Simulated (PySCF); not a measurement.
# How long does mPW1PW91 take for C9H12?

C9H12 (SMILES C#CC1CCC=CCC1) has 21 atoms, and is taken here as neutral and with spin multiplicity 1. An NMR calculation at the mPW1PW91/pcSseg-1 level (213 basis functions) needed 21 s in PySCF, on 1 thread of an AMD EPYC 9R45 (Zen 5). Every run below took under a minute.

Neighbour distances: C–C 1.20 to 1.54 Å, C–H 1.05 to 1.10 Å. NMR calculations, computed with PySCF 2.14.0 (with in-house routines). Settings: density fitting. Hardware for each run: 1 thread of an AMD EPYC 9R45 (Zen 5).

| Method | Basis | Mean C shielding (ppm) | Mean H shielding (ppm) | HOMO–LUMO gap (eV) | Wall time | Notes |
| --- | --- | --- | --- | --- | --- | --- |
| HCTH407 | cc-pVDZ (186 functions) | 131.0 | 28.84 | 5.25 | 27 s |  |
| mPW1PW91 | pcSseg-1 (213 functions) | 117.6 | 28.85 | 7.31 | 21 s | continuum solvent, acetone |

No cost ratio is given, since the runs differ in settings.

Each time is the wall time of a single run on a shared host, where other jobs can slow it. Results belong to these settings; their convergence is not shown here.
